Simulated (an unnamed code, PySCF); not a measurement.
# How long does PBE0 take for C3H12OSi2?

C3H12OSi2 has 18 atoms, and is taken here as neutral and with spin multiplicity 1. An NMR calculation at the PBE0/pcSseg-1 level (176 basis functions) needed 39 s in PySCF, on 1 thread of an Arm Neoverse N1.

Neighbour distances at the start include: Si–Si 2.22 Å, Si–O 1.68 Å, Si–C 1.87 Å, C–O 1.42 Å. Geometry optimisation, computed with the unnamed code. Settings: STO-3G (50 functions); BHLYP-D4. Result: energy −766.56565 hartree, dipole 1.02 D.

Another geometry was used too. Neighbour distances include: Si–Si 2.32 Å, Si–O 1.64 Å, Si–C 1.90 to 1.92 Å, C–O 1.39 Å. NMR calculation with field gradients, computed with PySCF 2.14.0 (with in-house routines). Settings: pcSseg-1 (176 functions); density fitting. PBE0 took 39 s on 1 thread of an Arm Neoverse N1. Result: mean C shielding 167.3 ppm, mean H shielding 29.85 ppm, HOMO–LUMO gap 7.66 eV.

The BHLYP-D4/STO-3G run was launched with `dft run input.yaml --threads 1 --pin off --max-ram 2048MiB --backend cpu --events-out ev --progress --plain --runs-dir out`.

Times are wall-clock times, each measured once on a shared host, where other jobs can slow it. Results belong to these settings; their convergence is not shown here.
